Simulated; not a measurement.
# What PBEsol and r²SCAN cost for Ta24SO59

The system is a supercell of composition Ta24SO59 with a charge of −1 per cell. A run at the r²SCAN level (84 atoms, 1×1×1 k mesh) needed 6.6 s, on one NVIDIA H100 GPU and 4 threads of an AMD EPYC 7R13 (Zen 3). Every run below took under ten seconds.

Cell: 84 atoms, edges of 13.272, 13.272 and 10.709 Å, angles of 90°, 90° and 50.9°, 17.42 Å³ per atom. Single points with forces, run with an electronic-structure code. Settings: a 1×1×1 k mesh; spin-polarised; total moment held. Each one ran with one NVIDIA H100 GPU and 4 threads of an AMD EPYC 7R13 (Zen 3).
- PBEsol (plane waves to 420 eV with PAW (an earlier set); started from an earlier run): 3.0 s; gap 0.15 eV, largest force 0.024 eV/Å, net moment 1.00 μB
- r²SCAN (plane waves to 500 eV with PAW (an earlier set)): 6.6 s; gap 0.25 eV, largest force 0.152 eV/Å, net moment 1.00 μB

No ratio is drawn from the two times, since the runs differ in settings.

Times are wall-clock times, each measured once on a host shared with other jobs, which makes it rough. Other jobs may have used the GPU too. The times of the program are those of a development build of December 2026. With spin, its times can include a search for a lower state. Gaps lie between the cell's highest filled and lowest empty level on the k mesh. Results belong to these settings; their convergence is not shown here.
